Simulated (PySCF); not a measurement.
# Timings for C5H10Si: OLYP and PBE0

C5H10Si (SMILES C#CC(C)[SiH2]C) has 16 atoms, and is taken here as neutral and with spin multiplicity 1. A TDDFT calculation at the PBE0/def2-SVPD level (204 basis functions) needed 22 s in PySCF, on 1 thread of an Arm Neoverse V2.

Neighbour distances: Si–C 1.90 to 1.92 Å, C–C 1.20 to 1.53 Å, Si–H 1.47 Å, C–H 1.05 to 1.10 Å. TDDFT calculations with polarisability, run with PySCF 2.14.0 (with in-house routines). Settings: def2-SVPD (204 functions); density fitting. Each run used 1 thread of an Arm Neoverse V2.

| Method | Lowest singlet excitation (eV) | HOMO–LUMO gap (eV) | Wall time | Notes |
| --- | --- | --- | --- | --- |
| OLYP | 5.77 | 5.72 | 25 s | 1 singlet and 2 triplets |
| PBE0 | 6.46 | 7.86 | 22 s | 6 singlets and 2 triplets |

No ratio is drawn from the two times, since the runs differ in settings.

Times are wall-clock times, each measured once on a host shared with other jobs, which makes it rough. Results belong to these settings; their convergence is not shown here.
